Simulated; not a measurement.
# The cost of calculations on C4H5Ga

C4H5Ga (SMILES C=CC#[C][GaH2]) has 10 atoms, and is taken here as neutral and with spin multiplicity 1. A run at the CCSD(T)/def2-TZVPP level (242 basis functions) finished in 74 s, on 4 threads of an Intel Xeon Platinum 8581C (Emerald Rapids). Every run below took under five minutes.

Neighbour distances: Ga–C 1.91 Å, C–C 1.22 to 1.42 Å, Ga–H 1.56 Å, C–H 1.08 to 1.09 Å. Single points, computed with an electronic-structure code. Each run used 4 threads of an Intel Xeon Platinum 8581C (Emerald Rapids).

| Method | Basis | Energy (hartree) | Correlation energy (hartree) | HOMO–LUMO gap (eV) | Dipole (D) | Wall time | Notes |
| --- | --- | --- | --- | --- | --- | --- | --- |
| LDA | def2-TZVPP (242 functions) | −2075.75772 | – | 3.30 | – | 0.85 s |  |
| revPBE-D4 | def2-TZVPP (242 functions) | −2080.08864 | – | 3.38 | – | 1.2 s |  |
| B97M-V | def2-TZVPP (242 functions) | −2079.89084 | – | 3.60 | – | 4.4 s |  |
| r²SCAN-D4 | def2-TZVPP (242 functions) | −2080.14227 | – | 3.70 | 1.20 | 2.7 s | also forces |
| HSE06-D4 | def2-TZVPP (242 functions) | −2079.79326 | – | 4.37 | – | 2.3 s |  |
| LC-ωPBE | def2-TZVPP (242 functions) | −2079.87214 | – | 9.70 | – | 1.8 s |  |
| PBE0-D4 | def2-TZVPP (242 functions) | −2079.80327 | – | 5.12 | – | 1.9 s |  |
| B2PLYP | def2-TZVPP (242 functions) | −2079.74593 | – | – | – | 4.2 s | 13 frozen orbitals |
| MP2 | def2-QZVPP (467 functions) | −2078.78135 | −1.12994 | – | – | 17 s | 13 frozen orbitals |
| RPA@PBE | def2-TZVPP (242 functions) | −2078.89798 | −1.36132 | – | – | 3.3 s | 13 frozen orbitals |
| CCSD(T) | def2-TZVPP (242 functions) | −2078.51527 | −0.91077 | – | – | 74 s | 13 frozen orbitals |

At the same numerical settings on the same kind of machine, B2PLYP/def2-TZVPP took about 3.5 times as long as revPBE-D4/def2-TZVPP, RPA@PBE/def2-TZVPP about 2.8 times and CCSD(T)/def2-TZVPP about 61 times. No ratio to revPBE-D4/def2-TZVPP is drawn for r²SCAN-D4/def2-TZVPP or MP2/def2-QZVPP, since the runs differ in settings.

The CCSD(T)/def2-TZVPP run was launched with `dft run in.yaml --threads 4 --pin off --events-out ev --progress --plain --max-ram 10444MiB`.

Times are wall-clock times, each measured once on a host shared with other jobs, which makes it rough. The program was a development build of December 2026, and later builds may differ in speed. Unless noted, its times include a search for a lower state from other starts. Results belong to these settings; their convergence is not shown here.
